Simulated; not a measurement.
# What PBE and B3LYP cost for CH9BSi3

CH9BSi3 (SMILES B[SiH]1C[SiH2][SiH2]1) has 14 atoms, and is taken here as neutral and with spin multiplicity 1. A geometry optimisation at the B3LYP-D4/def2-SVP level (127 basis functions) finished in 90 s, on 2 threads of an Intel Xeon Platinum 8488C (Sapphire Rapids). Every run below took under five minutes.

Neighbour distances at the start include: Si–Si 2.23 to 2.27 Å, Si–C 1.85 to 1.91 Å, B–Si 1.91 Å, Si–H 1.38 to 1.49 Å. Geometry optimisation, computed with an electronic-structure code. Settings: def2-SVP (127 functions). B3LYP-D4 took 90 s on 2 threads of an Intel Xeon Platinum 8488C (Sapphire Rapids). Result: energy −936.56713 hartree, dipole 0.86 D.

Neighbour distances at the start include: Si–Si 2.23 to 2.27 Å, Si–C 1.85 to 1.91 Å, B–Si 1.91 Å, Si–H 1.38 to 1.49 Å. Geometry optimisation, computed with an electronic-structure code. Settings: def2-SVP (127 functions). PBE-D4 took 35 s on 4 threads of an Arm Neoverse V2. Result: energy −935.94439 hartree, dipole 2.48 D.

The B3LYP-D4 run was launched with `dft run input.yaml --threads 2 --pin off --max-ram 3072MiB --backend cpu --events-out ev --progress --plain --runs-dir out`.

Each time is the wall time of a single run on a host shared with other jobs, which makes it rough. The program was a development build of December 2026, and later builds may differ in speed. Unless noted, its times include a search for a lower state from other starts. Results belong to these settings; their convergence is not shown here.
